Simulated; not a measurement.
Timings for CH5BOSSi: BLYP, CCSD(T) and more

CH5BOSSi (SMILES B[SiH2]OC=S) has 10 atoms, and is taken here as neutral and with spin multiplicity 1. A run at the CCSD(T)/def2-TZVPP level (247 basis functions) finished in 1.9 min, on 4 threads of an Arm Neoverse V2.

Neighbour distances include: Si–O 1.69 Å, C–S 1.61 Å, B–Si 2.00 Å, C–O 1.32 Å. Single points, run with an electronic-structure code. Each run used 4 threads of an Arm Neoverse V2.

Method     Basis                       Energy (hartree)  Correlation energy (hartree)  HOMO–LUMO gap (eV)  Wall time  Notes
BLYP-D4    def2-TZVPP (247 functions)  −828.89338        –                             1.40                2.6 s
revPBE-D4  def2-TZVPP (247 functions)  −828.76772        –                             1.44                2.4 s
B97M-V     def2-TZVPP (247 functions)  −828.73492        –                             1.86                9.5 s
r²SCAN     def2-TZVPP (247 functions)  −828.78667        –                             –                   17 s
HSE06-D4   def2-TZVPP (247 functions)  −828.47448        –                             2.82                3.3 s
LC-ωPBE    def2-TZVPP (247 functions)  −828.61110        –                             8.69                2.6 s
PBE0-D4    def2-TZVPP (247 functions)  −828.49642        –                             3.60                3.1 s
B2PLYP     def2-TZVPP (247 functions)  −828.56358        –                             –                   5.5 s      13 frozen orbitals
MP2        def2-QZVPP (461 functions)  −827.71331        −0.83623                      –                   23 s       13 frozen orbitals
RPA@PBE    def2-TZVPP (247 functions)  −828.10890        −1.32673                      –                   5.5 s      13 frozen orbitals
CCSD(T)    def2-TZVPP (247 functions)  −827.71472        −0.86466                      –                   1.9 min    13 frozen orbitals

With matching settings and hardware, B2PLYP/def2-TZVPP took about 2.1 times as long as BLYP-D4/def2-TZVPP, RPA@PBE/def2-TZVPP about 2.1 times and CCSD(T)/def2-TZVPP about 44 times. No ratio to BLYP-D4/def2-TZVPP is drawn for r²SCAN/def2-TZVPP or MP2/def2-QZVPP, since the runs differ in settings.

The CCSD(T)/def2-TZVPP run was launched with:
    dft run in.yaml --threads 4 --pin off --events-out ev --progress --plain --max-ram 10444MiB

Each time is the wall time of a single run on a shared host, where other jobs can slow it. The program was a development build of December 2026, and later builds may differ in speed. Unless noted, its times include a search for a lower state from other starts. The results hold for the settings shown, and need not be converged.
